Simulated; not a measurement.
# How long does r²SCAN take for C2H3LiOZn?

C2H3LiOZn has 8 atoms, and is taken here as neutral and with spin multiplicity 1. A run at the r²SCAN-D4/def2-SVP level (97 basis functions) took 1.6 s, on 1 thread of an AMD EPYC 9R45 (Zen 5). Every run below took under ten seconds.

Neighbour distances include: Zn–C 1.98 to 2.20 Å, Li–Zn 2.60 Å, C–O 1.19 Å, C–C 1.27 Å. Single points, run with an electronic-structure code. Hardware for each run: 1 thread of an AMD EPYC 9R45 (Zen 5).

| Method | Basis | Energy (hartree) | Wall time | Notes |
| --- | --- | --- | --- | --- |
| r²SCAN-D4 | def2-SVP (97 functions) | −1939.56153 | 1.6 s | no search from other starts |
| HF | STO-3G (41 functions) | −1914.81657 | 0.32 s |  |

No ratio is drawn from the two times, since the runs differ in settings.

The r²SCAN-D4/def2-SVP run was launched with `dft run input.yaml --threads 1 --pin off --max-ram 2610MiB --events-out events.jsonl --progress --plain --runs-dir runs`.

Each time is the wall time of a single run on a host shared with other jobs, which makes it rough. The program was a development build of December 2026, and later builds may differ in speed. Unless noted, its times include a search for a lower state from other starts. The results hold for the settings shown, and need not be converged.
